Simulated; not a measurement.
# The cost of calculations on C4H5B

C4H5B (SMILES B=C1C=CC1) has 10 atoms, and is taken here as neutral and with spin multiplicity 1. A run at the r²SCAN-D4/def2-SVP level (95 basis functions) finished in 2.5 s, on 2 threads of an Intel Xeon at 2.5 GHz (Skylake/Cascade Lake). Every run below took under ten seconds.

Neighbour distances: C–C 1.34 to 1.55 Å, B–C 1.38 Å, C–H 1.07 to 1.09 Å, B–H 1.15 Å. Single points, run with an electronic-structure code. Hardware for each run: 2 threads of an Intel Xeon at 2.5 GHz (Skylake/Cascade Lake).

| Method | Basis | Energy (hartree) | Wall time | Notes |
| --- | --- | --- | --- | --- |
| r²SCAN-D4 | def2-SVP (95 functions) | −179.89519 | 2.5 s | no search from other starts |
| HF | STO-3G (30 functions) | −176.72768 | 0.45 s |  |

No ratio is drawn from the two times, since the runs differ in settings.

The r²SCAN-D4/def2-SVP run was launched with `dft run input.yaml --threads 2 --pin off --max-ram 4350MiB --events-out events.jsonl --progress --plain --runs-dir runs`.

Times are wall-clock times, each measured once on a shared host, where other jobs can slow it. The times of the program are those of a development build of December 2026. Unless noted, its times include a search for a lower state from other starts. Results belong to these settings; their convergence is not shown here.
